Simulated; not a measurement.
# How long does CCSD(T) take for Li3?

Li3 has 3 atoms, and is taken here as neutral and with spin multiplicity 2. A run at the CCSD(T)/def2-TZVPD level (51 basis functions) needed 0.55 s, on 4 threads of an Arm Neoverse V1, building on an earlier run.

Neighbour distances: Li–Li 2.80 to 2.81 Å. Single points, computed with an electronic-structure code. Settings: unrestricted; no search from other starts; started from an earlier run. Each one ran with 4 threads of an Arm Neoverse V1.

| Method | Basis | Energy (hartree) | Correlation energy (hartree) | Dipole (D) | Wall time | Notes |
| --- | --- | --- | --- | --- | --- | --- |
| PBE | def2-TZVP (42 functions) | −22.43963 | – | 0.28 | 0.40 s | also forces |
| B97M-V | def2-TZVP (42 functions) | −22.57573 | – | – | 1.4 s |  |
| r²SCAN | def2-TZVP (42 functions) | −22.49070 | – | – | 0.90 s |  |
| BHLYP | def2-TZVP (42 functions) | −22.49890 | – | – | 0.45 s |  |
| HSE06 | def2-TZVP (42 functions) | −22.44955 | – | – | 0.45 s |  |
| r²SCANh | def2-TZVP (42 functions) | −22.49030 | – | – | 0.90 s |  |
| MP2 | def2-TZVP (42 functions) | −22.41961 | −0.10445 | – | 0.10 s | no frozen orbitals |
| RPA@PBE | def2-TZVP (42 functions) | −22.56927 | −0.26601 | – | 0.45 s | no frozen orbitals |
| CCSD(T) | def2-TZVPD (51 functions) | −22.45028 | −0.13473 | – | 0.55 s | no frozen orbitals |

No ratio to PBE/def2-TZVP is drawn for the higher levels, since the runs differ in settings. ⟨S²⟩ of the unrestricted determinant reaches 1.13, against 0.75 for a pure spin state. The T1 diagnostic reaches 0.075, so coupled cluster is less dependable here than usual.

The CCSD(T)/def2-TZVPD run was launched with `dft run in.yaml --threads 4 --pin off --events-out ev --progress --plain --max-ram 3916MiB`.

Each time is the wall time of a single run on a shared host, where other jobs can slow it. The times of the program are those of a development build of December 2026. Results belong to these settings; their convergence is not shown here.
